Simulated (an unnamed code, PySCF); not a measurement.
# Timings for SiHBr3: PBE, CCSD(T) and more

SiHBr3 (SMILES Br[SiH](Br)Br) has 5 atoms, and is taken here as neutral and with spin multiplicity 1. A run at the CCSD(T)/def2-TZVPP level (200 basis functions) took 86 s in the unnamed code, on 4 threads of an Intel Xeon Platinum 8488C (Sapphire Rapids).

Neighbour distances: Si–Br 2.20 Å, Si–H 1.47 Å. Single points, run with the unnamed code. Each one ran with 4 threads of an Intel Xeon Platinum 8488C (Sapphire Rapids).

| Method | Basis | Energy (hartree) | Correlation energy (hartree) | HOMO–LUMO gap (eV) | Dipole (D) | Wall time | Notes |
| --- | --- | --- | --- | --- | --- | --- | --- |
| LDA | def2-TZVPP (200 functions) | −8000.88476 | – | 5.26 | – | 0.80 s |  |
| revPBE-D4 | def2-TZVPP (200 functions) | −8012.00471 | – | 5.41 | – | 1.2 s |  |
| B97M-V | def2-TZVPP (200 functions) | −8011.25387 | – | 6.12 | – | 6.0 s |  |
| r²SCAN-D4 | def2-TZVPP (200 functions) | −8012.65004 | – | 6.00 | 0.62 | 3.0 s | also forces |
| CAM-B3LYP-D4 | def2-TZVPP (200 functions) | −8013.10197 | – | 9.86 | – | 3.7 s |  |
| HSE06-D4 | def2-TZVPP (200 functions) | −8011.71721 | – | 6.75 | – | 3.3 s |  |
| PBE0-D4 | def2-TZVPP (200 functions) | −8011.71034 | – | 7.52 | – | 2.8 s |  |
| B2PLYP | def2-TZVPP (200 functions) | −8011.44624 | – | – | – | 5.5 s | 32 frozen orbitals |
| MP2 | def2-QZVPP (367 functions) | −8008.98709 | −1.90547 | – | – | 16 s | 32 frozen orbitals |
| RPA@PBE | def2-TZVPP (200 functions) | −8008.27639 | −1.41391 | – | – | 2.7 s | 32 frozen orbitals |
| CCSD(T) | def2-TZVPP (200 functions) | −8007.91803 | −0.99347 | – | – | 86 s | 32 frozen orbitals |

At the same numerical settings on the same kind of machine, B2PLYP/def2-TZVPP took about 4.4 times as long as revPBE-D4/def2-TZVPP, RPA@PBE/def2-TZVPP about 2.1 times and CCSD(T)/def2-TZVPP about 68 times. No ratio to revPBE-D4/def2-TZVPP is drawn for r²SCAN-D4/def2-TZVPP or MP2/def2-QZVPP, since the runs differ in settings.

Neighbour distances: Si–Br 2.20 Å, Si–H 1.47 Å. Single points, run with PySCF 2.14.0. Settings: def2-TZVPP (200 functions); density fitting. Each one ran with 2 threads of an Intel Xeon 6975P-C (Granite Rapids).

| Method | Energy (hartree) | Correlation energy (hartree) | HOMO–LUMO gap (eV) | Dipole (D) | Notes |
| --- | --- | --- | --- | --- | --- |
| PBE-D4 | −8011.41359 | – | 5.36 | 0.56 |  |
| r²SCAN-D4 | −8012.64970 | – | 6.01 | 0.62 |  |
| ωB97M-V | −8012.26918 | – | 11.64 | 0.66 |  |
| B2PLYP | −8011.34076 | – | – | – | 47 frozen orbitals |
| MP2 | −8007.52188 | −0.59751 | – | – | 47 frozen orbitals |
| CCSD(T) | −8007.59720 | −0.67284 | – | – | 47 frozen orbitals |

MP2 gives 89 % of the correlation energy of CCSD(T).

The CCSD(T)/def2-TZVPP (unnamed code) run was launched with `dft run in.yaml --threads 4 --pin off --events-out ev --progress --plain --max-ram 10444MiB`.

Each time is the wall time of a single run on a shared host, where other jobs can slow it. The unnamed code was a development build of December 2026, and later builds may differ in speed. Unless noted, its times include a search for a lower state from other starts. Results belong to these settings; their convergence is not shown here.
